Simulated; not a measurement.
# Timings for Fe3Pt2: PBEsol and r²SCAN

The system is a crystal of composition Fe3Pt2. A relaxation of cell and atoms at the r²SCAN level (5 atoms, 6×6×4 k mesh) took 4.5 min, on 1 thread of an Arm Neoverse V1. Every run below took under five minutes.

Starting cell: 5 atoms, space group P-3m1, edges of 4.371, 4.371 and 5.425 Å, angles of 90°, 90° and 120°, 17.95 Å³ per atom. Relaxation of cell and atoms, run with an electronic-structure code. Further output: populations. Settings: plane waves to 500 eV with PAW; a 6×6×4 k mesh; spin-polarised. r²SCAN took 4.5 min on 1 thread of an Arm Neoverse V1. Result: relaxed volume 15.69 Å³/atom, no gap, net moment 10.78 μB.

Starting cell: 5 atoms, space group P-3m1, edges of 4.374, 4.374 and 5.387 Å, angles of 90°, 90° and 120°, 17.85 Å³ per atom. Relaxation of cell and atoms, computed with an electronic-structure code. Further output: populations. Settings: plane waves to 420 eV with PAW; a 6×6×4 k mesh; spin-polarised. PBEsol took 2.0 min on 1 thread of an Arm Neoverse V1. Result: relaxed volume 15.07 Å³/atom, no gap, net moment 9.90 μB.

The r²SCAN run was launched with `dft run input.yaml --threads 1 --pin off --max-ram 2560MiB --backend cpu --events-out ev --progress --plain --runs-dir out`.

Times are wall-clock times, each measured once on a host shared with other jobs, which makes it rough. The times of the program are those of a development build of December 2026. With spin, its times can include a search for a lower state. Some runs may not have reached the lowest state. Results belong to these settings; their convergence is not shown here.
